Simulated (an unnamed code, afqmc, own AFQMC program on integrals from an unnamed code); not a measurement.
# Timings for NbO: PBE, CCSDT(Q) and more

NbO has 2 atoms, and is taken here as neutral and with spin multiplicity 4, which need not be its ground state. A run at the CCSDT(Q)/def2-TZVPP level (87 basis functions) needed 37 s in the unnamed code, on one NVIDIA H100 GPU and 2 threads of an AMD EPYC 7R13 (Zen 3).

Neighbour distances: Nb–O 1.67 Å. Single points, run with the unnamed code. Settings: unrestricted; core potential.

| Method | Basis | Energy (hartree) | Correlation energy (hartree) | Wall time | Hardware | Notes |
| --- | --- | --- | --- | --- | --- | --- |
| LDA | def2-TZVPP (87 functions) | −131.55265 | – | 2.4 s | 1 thread, AMD EPYC 7R13 (Zen 3) |  |
| PBE | def2-TZVPP (87 functions) | −132.15589 | – | 5.5 s | 1 thread, AMD EPYC 7R13 (Zen 3) |  |
| r²SCAN | def2-TZVPP (87 functions) | −132.20162 | – | 17 s | 1 thread, AMD EPYC 7R13 (Zen 3) |  |
| HF | def2-TZVPP (87 functions) | −131.27176 | – | 2.7 s | 1 thread, AMD EPYC 7R13 (Zen 3) |  |
| B3LYP | def2-TZVPP (87 functions) | −132.22101 | – | 2.3 s | 1 thread, AMD EPYC 7R13 (Zen 3) |  |
| PBE0 | def2-TZVPP (87 functions) | −132.11258 | – | 2.1 s | 1 thread, AMD EPYC 7R13 (Zen 3) |  |
| ωB97M-V | def2-TZVPP (87 functions) | −132.08578 | – | 18 s | 1 thread, AMD EPYC 7R13 (Zen 3) |  |
| B2PLYP | def2-TZVPP (87 functions) | −131.99345 | – | 7.5 s | 1 thread, AMD EPYC 7R13 (Zen 3) | 5 frozen orbitals |
| MP2 | def2-SVP (45 functions) | −131.45374 | −0.29649 | 2.3 s | 1 thread, Arm Neoverse V1 | 5 frozen orbitals |
| RPA@PBE | def2-TZVPP (87 functions) | −131.79981 | −0.56470 | 9.5 s | 1 thread, AMD EPYC 7R13 (Zen 3) | 5 frozen orbitals |
| CCSD(T) | def2-TZVPP (87 functions) | −131.64161 | −0.36984 | 21 s | 1 × NVIDIA H100 + 2 threads, AMD EPYC 7R13 (Zen 3) | 5 frozen orbitals |
| CCSD(T) | def2-QZVPP (138 functions) | −131.66897 | −0.39203 | 86 s | 1 thread, Arm Neoverse V2 | 5 frozen orbitals |
| CCSDT(Q) | def2-TZVPP (87 functions) | −131.64322 | −0.37145 | 37 s | 1 × NVIDIA H100 + 2 threads, AMD EPYC 7R13 (Zen 3) | 5 frozen orbitals |

No ratio to PBE/def2-TZVPP is drawn for the higher levels, because of different hardware or settings or searches for a lower state. CCSDT(Q)/def2-TZVPP lies 1.61 millihartree below CCSD(T)/def2-TZVPP.

The geometry is the same as above. Single points, run with afqmc (an in-house AFQMC program). Settings: unrestricted; 11 correlated electrons; integrals made beforehand.

| Method | Basis | Energy (hartree) | Hardware | Notes |
| --- | --- | --- | --- | --- |
| AFQMC/HF | def2-SVP (45 functions) | −131.45886 | 1 thread, Intel Xeon 6975P-C (Granite Rapids) | phaseless, with the HF trial state; statistical error 3.20 millihartree |
| AFQMC/HF | def2-TZVP (71 functions) | −131.62544 | 1 × NVIDIA H100 + 2 threads, AMD EPYC 7R13 (Zen 3) | phaseless, with the HF trial state; statistical error 1.26 millihartree |

Neighbour distances: Nb–O 1.67 Å. Single points, run with the unnamed code. Settings: def2-QZVPP (138 functions); unrestricted; core potential. Each one ran with one NVIDIA H100 GPU and 2 threads of an AMD EPYC 7R13 (Zen 3).

| Method | Energy (hartree) | Wall time | Notes |
| --- | --- | --- | --- |
| PBE | −132.16226 | 2.8 s |  |
| r²SCAN | −132.20720 | 3.2 s |  |
| PBE0 | −132.11845 | 1.6 s |  |
| B2PLYP | −132.00554 | 2.7 s | 5 frozen orbitals |

No ratio to PBE is drawn for r²SCAN, PBE0 or B2PLYP, because of searches for a lower state.

The CCSDT(Q)/def2-TZVPP run was launched with `dft run in.yaml --threads 2 --pin off --events-out ev --progress --plain --max-ram 24576MiB --backend cuda --devices 0, --max-vram 18GiB`.

Times are wall-clock times, each measured once on a shared host, where other jobs can slow it. Other jobs may have used the GPU too. The unnamed code was a development build of December 2026, and later builds may differ in speed. Unless noted, its times include a search for a lower state from other starts. Results belong to these settings; their convergence is not shown here.
